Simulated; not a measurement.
# What revPBE and B3LYP cost for GaH5SO3

GaH5SO3 has 10 atoms, and is taken here as neutral and with spin multiplicity 1. A geometry optimisation at the B3LYP/def2-SVP level (117 basis functions) took 74 s, on 2 threads of an Intel Xeon Platinum 8259CL (Cascade Lake). Every run below took under five minutes.

Neighbour distances at the start: Ga–O 1.78 to 1.85 Å, S–H 1.35 to 1.36 Å, O–H 0.97 Å. No bond of normal length joins GaH3O3 and H2S, which come within 2.27 Å. Geometry optimisation, computed with an electronic-structure code. Settings: def2-SVP (117 functions). B3LYP took 74 s on 2 threads of an Intel Xeon Platinum 8259CL (Cascade Lake). Result: energy −2551.33394 hartree, dipole 1.77 D.

Neighbour distances at the start: Ga–O 1.80 to 1.81 Å, S–H 1.37 to 1.39 Å, O–H 0.97 to 0.98 Å. No bond of normal length joins GaH3O3 and H2S, which come within 2.21 Å. Geometry optimisation, run with an electronic-structure code. Settings: def2-SVP (117 functions). revPBE-D4 took 29 s on 4 threads of an Arm Neoverse V2. Result: energy −2550.99982 hartree, dipole 1.32 D.

The B3LYP run was launched with `dft run input.yaml --threads 2 --pin off --max-ram 3072MiB --backend cpu --events-out ev --progress --plain --runs-dir out`.

Each time is the wall time of a single run on a host shared with other jobs, which makes it rough. The times of the program are those of a development build of December 2026. Unless noted, its times include a search for a lower state from other starts. Results belong to these settings; their convergence is not shown here.
